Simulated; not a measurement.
# SnH4Se3: results and run times by method

SnH4Se3 (SMILES [SeH][SnH]([SeH])[SeH]) has 8 atoms, and is taken here as neutral and with spin multiplicity 1. A run at the CCSD(T)/def2-SVP level (142 basis functions) finished in 35 s, on 4 threads of an Arm Neoverse V2.

Neighbour distances: Sn–Se 2.52 to 2.53 Å, Sn–H 1.71 Å, Se–H 1.47 Å. Single points, computed with an electronic-structure code. Settings: core potential. Each run used 4 threads of an Arm Neoverse V2.

| Method | Basis | Energy (hartree) | Correlation energy (hartree) | HOMO–LUMO gap (eV) | Dipole (D) | Wall time | Notes |
| --- | --- | --- | --- | --- | --- | --- | --- |
| LDA | def2-TZVPP (250 functions) | −7410.83478 | – | 3.26 | – | 2.0 s |  |
| BLYP-D4 | def2-TZVPP (250 functions) | −7421.52332 | – | 3.26 | – | 3.9 s |  |
| B97M-V | def2-TZVPP (250 functions) | −7420.14466 | – | 4.03 | – | 15 s |  |
| r²SCAN-D4 | def2-TZVPP (250 functions) | −7421.51042 | – | 3.81 | 1.08 | 8.0 s | also forces |
| HSE06-D4 | def2-TZVPP (250 functions) | −7420.62946 | – | 4.55 | – | 8.0 s |  |
| PBE0-D4 | def2-TZVPP (250 functions) | −7420.62232 | – | 5.31 | – | 7.0 s |  |
| ωB97X-V | def2-TZVPP (250 functions) | −7420.77613 | – | 9.52 | – | 17 s |  |
| PBE-QIDH | def2-TZVPP (250 functions) | −7419.46646 | – | – | – | 12 s | 31 frozen orbitals |
| MP2 | def2-TZVPP (250 functions) | −7416.45254 | −1.14494 | – | – | 8.0 s | 31 frozen orbitals |
| RPA@PBE | def2-TZVPP (250 functions) | −7416.94019 | −1.71007 | – | – | 9.5 s | 31 frozen orbitals |
| CCSD(T) | def2-SVP (142 functions) | −7415.27155 | −0.87004 | – | – | 35 s | 31 frozen orbitals |

With matching settings and hardware, PBE-QIDH/def2-TZVPP took about 5.7 times as long as LDA/def2-TZVPP, MP2/def2-TZVPP about 4.0 times and RPA@PBE/def2-TZVPP about 4.7 times. No ratio to LDA/def2-TZVPP is drawn for r²SCAN-D4/def2-TZVPP or CCSD(T)/def2-SVP, since the runs differ in settings.

The CCSD(T)/def2-SVP run was launched with `dft run in.yaml --threads 4 --pin off --events-out ev --progress --plain --max-ram 11315MiB`.

Times are wall-clock times, each measured once on a shared host, where other jobs can slow it. The program was a development build of December 2026, and later builds may differ in speed. Unless noted, its times include a search for a lower state from other starts. The results hold for the settings shown, and need not be converged.
